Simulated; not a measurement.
# What PBE and PBE0 cost for C2H3AuClN

C2H3AuClN has 8 atoms, and is taken here with a charge of +1 and with spin multiplicity 2. A run at the PBE0-D4/def2-TZVP level (188 basis functions) took 18 s, on 4 threads of an Arm Neoverse V2, building on an earlier run.

Neighbour distances include: Au–Cl 2.25 Å, Au–N 1.98 Å, C–N 1.15 Å, C–C 1.45 Å. Single points, computed with an electronic-structure code. Settings: def2-TZVP (188 functions); unrestricted; no search from other starts; core potential; started from an earlier run. Each run used 4 threads of an Arm Neoverse V2.
- PBE-D4: 19 s; energy −728.19443 hartree
- r²SCAN-D4: 48 s; energy −728.44985 hartree
- PBE0-D4: 18 s; energy −728.18139 hartree

No ratio to PBE-D4 is drawn for r²SCAN-D4 or PBE0-D4, because of a start from an earlier run.

The PBE0-D4 run was launched with `dft run in.yaml --threads 4 --pin off --events-out ev --progress --plain --max-ram 3916MiB`.

Each time is the wall time of a single run on a host shared with other jobs, which makes it rough. The program was a development build of December 2026, and later builds may differ in speed. Results belong to these settings; their convergence is not shown here.
